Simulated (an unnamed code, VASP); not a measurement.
# How long does HSE06 take for Cd2Zn2Te4?

The system is an interface cell of composition Cd2Zn2Te4. A run at the HSE06 level (8 atoms, 4×4×1 k mesh) needed 72 min in VASP, with 1 MPI rank on an Intel Xeon (Emerald Rapids).

Cell: 8 atoms, edges of 4.289, 4.289 and 13.095 Å, angles of 90°. Single points with forces and stress, run with VASP 6.6.1. Settings: plane waves to 400 eV with PAW (Cd, Te, Zn); no spin polarisation.
- PBEsol (6×6×2 mesh): 2.3 min with 1 MPI rank on an Intel Xeon; gap 0.82 eV, largest force 0.009 eV/Å
- HSE06 (4×4×1 mesh): 72 min with 1 MPI rank on an Intel Xeon (Emerald Rapids); gap 1.76 eV, largest force 0.018 eV/Å

No ratio is drawn from the two times, since the runs differ in hardware and settings. The time of HSE06 includes a first step with PBE, which took 64 s.

The cell is the same as above. Single point with forces, populations and analysis of states, computed with the unnamed code. Settings: plane waves to 420 eV with PAW; a 4×4×1 k mesh; no spin polarisation. HSE06 result: gap 1.87 eV, largest force 0.034 eV/Å.

Each step of the HSE06 (VASP) run was launched with `mpirun -np 1 vasp_std > vasp.out`.

Each time is the wall time of a single run on a host shared with other jobs, which makes it rough. The unnamed code was a development build of December 2026. Gaps lie between the cell's highest filled and lowest empty level on the k mesh. The results hold for the settings shown, and need not be converged.
